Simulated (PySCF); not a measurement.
# The cost of calculations on C6H15NSi

C6H15NSi (SMILES CN=C[SiH2]C(C)(C)C) has 23 atoms, and is taken here as neutral and with spin multiplicity 1. An NMR calculation at the B3LYP/pcSseg-1 level (218 basis functions) finished in 69 s in PySCF, on 1 thread of an Arm Neoverse N1.

Neighbour distances include: Si–C 1.90 to 1.92 Å, C–N 1.27 to 1.43 Å, C–C 1.53 Å, Si–H 1.50 Å. NMR calculations, computed with PySCF 2.14.0 (with in-house routines). Settings: pcSseg-1 (218 functions); density fitting. Each run used 1 thread of an Arm Neoverse N1.
- B3LYP: 69 s; mean C shielding 123.5 ppm, mean H shielding 28.86 ppm, HOMO–LUMO gap 5.52 eV
- PBE0 (continuum solvent, chloroform): 70 s; mean C shielding 128.9 ppm, mean H shielding 28.69 ppm, HOMO–LUMO gap 6.04 eV

No ratio is drawn from the two times, since the runs differ in settings.

Times are wall-clock times, each measured once on a host shared with other jobs, which makes it rough. Results belong to these settings; their convergence is not shown here.
